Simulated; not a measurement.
C3H3F5O: results and run times by method

C3H3F5O has 12 atoms, and is taken here with a charge of +1 and with spin multiplicity 2. A run at the CCSD(T)/def2-TZVPP level (321 basis functions) took 1.8 min, on one NVIDIA H100 GPU and 5 threads of an AMD EPYC 7R13 (Zen 3). Every run below took under five minutes.

Neighbour distances include: C–F 1.34 to 1.38 Å, C–O 1.36 Å, C–C 1.53 Å, O–H 0.97 Å. Single points, run with an electronic-structure code. Settings: unrestricted. Hardware for each run: one NVIDIA H100 GPU and 5 threads of an AMD EPYC 7R13 (Zen 3).

Method     Basis                       Energy (hartree)  Correlation energy (hartree)  Wall time  Notes
PBE-D4     def2-TZVPP (321 functions)  −689.78234        –                             21 s
r²SCAN-D4  def2-TZVPP (321 functions)  −690.15296        –                             19 s
B3LYP-D4   def2-TZVPP (321 functions)  −690.44196        –                             17 s
PBE0-D4    def2-TZVPP (321 functions)  −689.75465        –                             15 s
ωB97M-V    def2-TZVPP (321 functions)  −690.24860        –                             22 s
B2PLYP     def2-TZVPP (321 functions)  −690.01483        –                             14 s       9 frozen orbitals
MP2        def2-QZVPP (603 functions)  −689.37361        −2.06940                      14 s       9 frozen orbitals
CCSD(T)    def2-TZVPP (321 functions)  −689.29172        −2.01713                      1.8 min    9 frozen orbitals

No ratio to PBE-D4/def2-TZVPP is drawn for the higher levels, because of different settings or searches for a lower state. The T1 diagnostic reaches 0.095, so coupled cluster is less dependable here than usual. A busy host probably lengthened several of these runs.

The CCSD(T)/def2-TZVPP run was launched with:
    dft run in.yaml --threads 5 --pin off --events-out ev --progress --plain --max-ram 66560MiB --backend cuda --devices 0, --max-vram 37GiB

Times are wall-clock times, each measured once on a shared host, where other jobs can slow it. Other jobs may have used the GPU too. The program was a development build of December 2026, and later builds may differ in speed. Unless noted, its times include a search for a lower state from other starts. The results hold for the settings shown, and need not be converged.
